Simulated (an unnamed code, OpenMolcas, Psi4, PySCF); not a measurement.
# Timings for CSe: PBE, CCSD(T) and more

CSe (SMILES [C][Se]) has 2 atoms, and is taken here as neutral and with spin multiplicity 3, which need not be its ground state. A run at the CCSD(T)/cc-pVTZ level (73 basis functions) needed 17 s in the unnamed code, on 1 thread of an Arm Neoverse V1.

Neighbour distances: C–Se 1.67 Å. Single points, computed with the unnamed code. Settings: unrestricted.

| Method | Basis | Energy (hartree) | Correlation energy (hartree) | Wall time | Hardware | Notes |
| --- | --- | --- | --- | --- | --- | --- |
| PBE | cc-pVTZ (73 functions) | −2439.09983 | – | 15 s | 1 thread, Arm Neoverse V1 |  |
| SVWN5 | cc-pVTZ (73 functions) | −2435.73946 | – | 7.8 s | 1 thread, Arm Neoverse V1 |  |
| r²SCAN | cc-pVTZ (73 functions) | −2439.47796 | – | 24 s | 1 thread, Arm Neoverse V1 |  |
| HF | cc-pVTZ (73 functions) | −2437.60995 | – | 5.1 s | 1 thread, Arm Neoverse V1 |  |
| B3LYP | cc-pVTZ (73 functions) | −2439.54218 | – | 7.2 s | 1 thread, Arm Neoverse V1 |  |
| HSE06 | cc-pVTZ (73 functions) | −2439.17532 | – | 11 s | 1 thread, Arm Neoverse V1 |  |
| PBE0 | cc-pVTZ (73 functions) | −2439.17426 | – | 7.5 s | 1 thread, Arm Neoverse V1 |  |
| PBE-QIDH | cc-pVTZ (73 functions) | −2438.82495 | – | 9.6 s | 1 thread, Arm Neoverse V1 | 10 frozen orbitals |
| MP2 | cc-pVTZ (73 functions) | −2437.88846 | −0.27851 | 8.1 s | 1 thread, Arm Neoverse V1 | 10 frozen orbitals |
| RPA@PBE | cc-pVTZ (73 functions) | −2438.09135 | −0.52614 | 21 s | 1 thread, Arm Neoverse V1 | 10 frozen orbitals |
| CCSD(T) | cc-pVTZ (73 functions) | −2437.94268 | −0.33273 | 17 s | 1 thread, Arm Neoverse V1 | 10 frozen orbitals |
| CCSDT | STO-3G (23 functions) | −2410.85924 | −0.06663 | 1.1 s | 1 thread, Intel Xeon 6975P-C (Granite Rapids) | 10 frozen orbitals |
| CCSDT(Q) | STO-3G (23 functions) | −2410.85950 | −0.06689 | 2.6 s | 1 thread, Intel Xeon 6975P-C (Granite Rapids) | 10 frozen orbitals |
| CCSDTQ | STO-3G (23 functions) | −2410.85951 | −0.06690 | 80 s | 1 thread, Intel Xeon 6975P-C (Granite Rapids) | 10 frozen orbitals |
| full CI | STO-3G (23 functions) | −2410.85954 | – | 0.74 s | 1 thread, Intel Xeon 6975P-C (Granite Rapids) | 10 frozen orbitals |

No ratio to PBE/cc-pVTZ is drawn for the higher levels, because of different hardware or settings or searches for a lower state. ⟨S²⟩ of the unrestricted determinant reaches 2.56, against 2.00 for a pure spin state. MP2/cc-pVTZ gives 84 % of the correlation energy of CCSD(T)/cc-pVTZ. The T1 diagnostic reaches 0.054, so coupled cluster is less dependable here than usual.

The geometry is the same as above. Single points, run with Psi4 1.11. Settings: cc-pVTZ (73 functions); unrestricted.

| Method | Energy (hartree) | Correlation energy (hartree) | Dipole (D) | Hardware | Notes |
| --- | --- | --- | --- | --- | --- |
| PBE | −2439.09983 | – | 0.54 | 1 thread, Intel Xeon 6975P-C (Granite Rapids) |  |
| r²SCAN | −2439.47756 | – | 0.23 | 1 thread, Intel Xeon 6975P-C (Granite Rapids) |  |
| HF | −2437.60995 | – | 0.20 | 1 thread, Intel Xeon 6975P-C (Granite Rapids) |  |
| HSE06 | −2439.16510 | – | 0.34 | 1 thread, Intel Xeon at 2.7 GHz | also forces |
| B2PLYP | −2439.08130 | – | – | 1 thread, Intel Xeon at 2.7 GHz | 10 frozen orbitals; density fitting for correlation |
| MP2 | −2437.88846 | −0.27851 | – | 1 thread, Intel Xeon 6975P-C (Granite Rapids) | 10 frozen orbitals |
| MP3 | −2437.90516 | −0.29521 | – | 1 thread, Intel Xeon at 2.7 GHz | 10 frozen orbitals |
| CCSD(T) | −2437.94268 | −0.33273 | – | 1 thread, Intel Xeon 6975P-C (Granite Rapids) | 10 frozen orbitals |

⟨S²⟩ of the unrestricted determinant reaches 2.50, against 2.00 for a pure spin state. MP2 gives 84 % of the correlation energy of CCSD(T). The T1 diagnostic reaches 0.077, so coupled cluster is less dependable here than usual.

The geometry is the same as above. Single points, run with PySCF 2.14.0. Settings: unrestricted.

| Method | Basis | Energy (hartree) | Correlation energy (hartree) | Dipole (D) | Hardware | Notes |
| --- | --- | --- | --- | --- | --- | --- |
| PBE | cc-pVTZ (73 functions) | −2439.09983 | – | 0.54 | 1 thread, Arm Neoverse V2 |  |
| r²SCAN | STO-6G (23 functions) | −2426.94873 | – | 0.68 | 1 thread, Arm Neoverse V1 |  |
| PBE0 | STO-6G (23 functions) | −2426.59375 | – | 0.67 | 1 thread, Arm Neoverse V1 |  |
| B2PLYP | STO-6G (23 functions) | −2426.46650 | – | – | 1 thread, Arm Neoverse V1 | 10 frozen orbitals |
| MP2 | STO-6G (23 functions) | −2425.33392 | −0.03218 | – | 1 thread, Arm Neoverse V1 | 10 frozen orbitals |
| CISD | STO-6G (23 functions) | −2425.36272 | −0.06097 | – | 1 thread, Arm Neoverse V1 | 10 frozen orbitals |
| CCSD(T) | STO-6G (23 functions) | −2425.36733 | −0.06559 | – | 1 thread, Arm Neoverse V1 | 10 frozen orbitals |
| CCSDT | STO-6G (23 functions) | −2425.36797 | −0.06622 | – | 1 thread, Arm Neoverse V1 | 10 frozen orbitals |

⟨S²⟩ of the unrestricted determinant reaches 2.58, against 2.00 for a pure spin state. CCSDT/STO-6G lies 0.64 millihartree below CCSD(T)/STO-6G. The T1 diagnostic reaches 0.055, so coupled cluster is less dependable here than usual.

The geometry is the same as above. Single points, computed with OpenMolcas 26.06. Settings: cc-pVTZ (73 functions). Hardware for each run: 1 thread of an Arm Neoverse V1.

| Method | Energy (hartree) | Dipole (D) | Notes |
| --- | --- | --- | --- |
| PBE | −2439.09983 | 0.54 | unrestricted |
| M06-L | −2439.42868 | 0.50 | unrestricted |
| HF | −2437.60995 | 0.20 | unrestricted |
| PBE0 | −2439.17426 | 0.33 | unrestricted |
| CCSD(T) | −2437.94401 | – | 10 frozen orbitals; restricted open-shell |

⟨S²⟩ of the unrestricted determinant reaches 2.50, against 2.00 for a pure spin state.

The CCSD(T)/cc-pVTZ (unnamed code) run was launched with `dft run job.yaml --threads 1 --pin off --max-ram 3480MiB --events-out events.jsonl --progress --plain --runs-dir runs`.

Each time is the wall time of a single run on a shared host, where other jobs can slow it. The unnamed code was a development build of December 2026, and later builds may differ in speed. Unless noted, its times include a search for a lower state from other starts. Results belong to these settings; their convergence is not shown here.
